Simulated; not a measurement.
# How long does r²SCAN take for MgB2NH2Cl?

MgB2NH2Cl has 7 atoms, and is taken here as neutral and with spin multiplicity 1. A run at the r²SCAN-D4/def2-SVP level (88 basis functions) took 10 s, on 1 thread of an AMD EPYC (Zen 3).

Neighbour distances include: Mg–Cl 2.69 Å, B–Cl 1.76 Å, Mg–B 2.07 Å, B–N 1.29 to 1.37 Å. Single points, run with an electronic-structure code. Each one ran with 1 thread of an AMD EPYC (Zen 3).

| Method | Basis | Energy (hartree) | Wall time | Notes |
| --- | --- | --- | --- | --- |
| r²SCAN-D4 | def2-SVP (88 functions) | −765.54112 | 10 s | no search from other starts |
| HF | STO-3G (35 functions) | −755.36062 | 1.1 s |  |

No cost ratio is given, since the runs differ in settings. A busy host probably lengthened the run of r²SCAN-D4/def2-SVP.

The r²SCAN-D4/def2-SVP run was launched with `dft run input.yaml --threads 1 --pin off --max-ram 2610MiB --events-out events.jsonl --progress --plain --runs-dir runs`.

Times are wall-clock times, each measured once on a shared host, where other jobs can slow it. The times of the program are those of a development build of December 2026. Unless noted, its times include a search for a lower state from other starts. Results belong to these settings; their convergence is not shown here.
